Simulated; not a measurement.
# Timings for CH2Al: PBE, CCSD(T) and more

CH2Al has 4 atoms, and is taken here with a charge of +1 and with spin multiplicity 3, which need not be its ground state. A run at the CCSD(T)/def2-QZVPP level (187 basis functions) took 7.5 s, on one NVIDIA H100 GPU and 2 threads of an AMD EPYC 7R13 (Zen 3).

Neighbour distances: Al–C 1.97 Å, C–H 1.09 Å. Single points, computed with an electronic-structure code.

| Method | Basis | Energy (hartree) | Correlation energy (hartree) | Wall time | Hardware | Notes |
| --- | --- | --- | --- | --- | --- | --- |
| PBE | 6-31G (26 functions) | −281.12886 | – | 0.48 s | 1 thread, AMD EPYC 7R13 (Zen 3) | unrestricted |
| r²SCAN | 6-31G (26 functions) | −281.27130 | – | 1.1 s | 1 thread, AMD EPYC 7R13 (Zen 3) | unrestricted |
| HF | 6-31G (26 functions) | −280.59034 | – | 0.18 s | 1 thread, AMD EPYC 7R13 (Zen 3) | unrestricted |
| B3LYP | 6-31G (26 functions) | −281.34431 | – | 0.67 s | 1 thread, AMD EPYC 7R13 (Zen 3) | unrestricted |
| PBE0 | 6-31G (26 functions) | −281.15782 | – | 0.66 s | 1 thread, AMD EPYC 7R13 (Zen 3) | unrestricted |
| ωB97M-V | 6-31G (26 functions) | −281.28292 | – | 2.8 s | 1 thread, AMD EPYC 7R13 (Zen 3) | unrestricted |
| B2PLYP | 6-31G (26 functions) | −281.14081 | – | 0.94 s | 1 thread, AMD EPYC 7R13 (Zen 3) | 6 frozen orbitals; unrestricted |
| RPA@PBE | 6-31G (26 functions) | −280.75814 | −0.18189 | 0.66 s | 1 thread, AMD EPYC 7R13 (Zen 3) | 6 frozen orbitals; unrestricted |
| CCSD(T) | 6-31G (26 functions) | −280.70056 | −0.11021 | 0.66 s | 1 thread, AMD EPYC 7R13 (Zen 3) | 6 frozen orbitals; unrestricted |
| CCSD(T) | def2-QZVPP (187 functions) | −280.86007 | −0.20821 | 7.5 s | 1 × NVIDIA H100 + 2 threads, AMD EPYC 7R13 (Zen 3) | 6 frozen orbitals; unrestricted |
| CCSDT(Q) | 6-31G (26 functions) | −280.70134 | −0.11099 | 2.9 s | 1 thread, AMD EPYC 7R13 (Zen 3) | 6 frozen orbitals; unrestricted |
| CCSDTQ | 6-31G (26 functions) | −280.70132 | −0.11098 | 10 s | 1 × NVIDIA H100 + 2 threads, AMD EPYC 7R13 (Zen 3) | 6 frozen orbitals; unrestricted |
| full CI | 6-31G (26 functions) | −280.70131 | – | 9.5 s | 1 × NVIDIA H100 + 2 threads, AMD EPYC 7R13 (Zen 3) | 6 frozen orbitals; restricted open-shell |

No ratio to PBE/6-31G is drawn for the higher levels, because of different hardware or settings or searches for a lower state. CCSDTQ/6-31G lies 0.76 millihartree below CCSD(T)/6-31G.

Another geometry was used too. Neighbour distances: Al–C 1.95 Å, C–H 1.09 Å. Single points, run with an electronic-structure code.

| Method | Basis | Energy (hartree) | Correlation energy (hartree) | Wall time | Hardware | Notes |
| --- | --- | --- | --- | --- | --- | --- |
| PBE | cc-pVDZ (42 functions) | −281.15726 | – | 0.84 s | 1 thread, Arm Neoverse V1 | unrestricted |
| MP2 | cc-pVDZ (42 functions) | −280.77191 | −0.14375 | 0.69 s | 1 thread, Arm Neoverse V1 | no frozen orbitals; unrestricted; also forces |
| FIC-NEVPT4(SD)(4,5) | 6-31G (26 functions) | −280.69866 | – | 1.0 s | 1 thread, Arm Neoverse V2 | frozen core; restricted open-shell |

No ratio to PBE/cc-pVDZ is drawn for MP2/cc-pVDZ or FIC-NEVPT4(SD)(4,5)/6-31G, since the runs differ in hardware or settings.

The CCSD(T)/def2-QZVPP run was launched with `dft run in.yaml --threads 2 --pin off --events-out ev --progress --plain --max-ram 24576MiB --backend cuda --devices 0, --max-vram 18GiB`.

Times are wall-clock times, each measured once on a host shared with other jobs, which makes it rough. Other jobs may have used the GPU too. The times of the program are those of a development build of December 2026. Unless noted, its times include a search for a lower state from other starts. Results belong to these settings; their convergence is not shown here.
